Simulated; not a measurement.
How long does r²SCAN take for CH4FSi2?

CH4FSi2 (SMILES F[Si]C[SiH2+]) has 8 atoms, and is taken here with a charge of +1 and with spin multiplicity 1. A run at the r²SCAN-D4/def2-SVP level (84 basis functions) took 1.7 s, on 2 threads of an Arm Neoverse V1. Every run below took under ten seconds.

Neighbour distances: Si–F 1.61 Å, Si–C 1.85 to 2.04 Å, Si–H 1.46 Å, C–H 1.10 Å. Single points, computed with an electronic-structure code. Each run used 2 threads of an Arm Neoverse V1.

Method     Basis                    Energy (hartree)  Wall time  Notes
r²SCAN-D4  def2-SVP (84 functions)  −718.62571        1.7 s      no search from other starts
HF         STO-3G (32 functions)    −708.76943        0.17 s

No ratio is drawn from the two times, since the runs differ in settings.

The r²SCAN-D4/def2-SVP run was launched with:
    dft run input.yaml --threads 2 --pin off --max-ram 4350MiB --events-out events.jsonl --progress --plain --runs-dir runs

Times are wall-clock times, each measured once on a host shared with other jobs, which makes it rough. The program was a development build of December 2026, and later builds may differ in speed. Unless noted, its times include a search for a lower state from other starts. The results hold for the settings shown, and need not be converged.
